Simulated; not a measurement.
# What RPBE and CCSD(T) cost for H3O2Cl

H3O2Cl (SMILES Cl.OO) has 6 atoms, and is taken here as neutral and with spin multiplicity 1. A run at the CCSD(T)/pcseg-1 level (61 basis functions) took 3.3 s, on 1 thread of an Intel Xeon at 2.5 GHz (Skylake/Cascade Lake). Every run below took under ten seconds.

Neighbour distances: O–O 1.42 Å, Cl–H 1.29 Å, O–H 0.97 Å. No bond of normal length joins HCl and H2O2, which come within 1.85 Å. Single points, run with an electronic-structure code. Settings: pcseg-1 (61 functions). Hardware for each run: 1 thread of an Intel Xeon at 2.5 GHz (Skylake/Cascade Lake).

| Method | Energy (hartree) | Correlation energy (hartree) | Wall time | Notes |
| --- | --- | --- | --- | --- |
| RPBE-D4 | −612.26619 | – | 1.8 s |  |
| revPBE-D3(BJ) | −612.18893 | – | 1.9 s |  |
| B97M-V | −612.11887 | – | 6.6 s |  |
| HF | −610.78632 | – | 0.82 s |  |
| B3LYP-D4 | −612.33179 | – | 2.3 s |  |
| HSE06-D4 | −611.97909 | – | 2.5 s |  |
| ωB97M-V | −612.22286 | – | 8.1 s |  |
| B2PLYP | −612.01817 | – | 3.6 s | 7 frozen orbitals |
| MP2 | −611.31952 | −0.53321 | 1.1 s | 7 frozen orbitals |
| RPA@PBE | −611.57605 | −0.81032 | 2.7 s | 7 frozen orbitals |
| CCSD(T) | −611.35682 | −0.57050 | 3.3 s | 7 frozen orbitals |

On like hardware and at like settings, B2PLYP took about 2.1 times as long as RPBE-D4, MP2 about 0.61 times and RPA@PBE about 1.5 times. A ratio under one can come from fewer iterations or a quieter host. No ratio to RPBE-D4 is drawn for CCSD(T), since the runs differ in settings. MP2 gives 93 % of the correlation energy of CCSD(T).

The CCSD(T) run was launched with `dft run run.yaml --threads 1 --pin off --max-ram 2610MiB --events-out events.jsonl --progress --plain --runs-dir runs`.

Times are wall-clock times, each measured once on a shared host, where other jobs can slow it. The times of the program are those of a development build of December 2026. Unless noted, its times include a search for a lower state from other starts. Results belong to these settings; their convergence is not shown here.
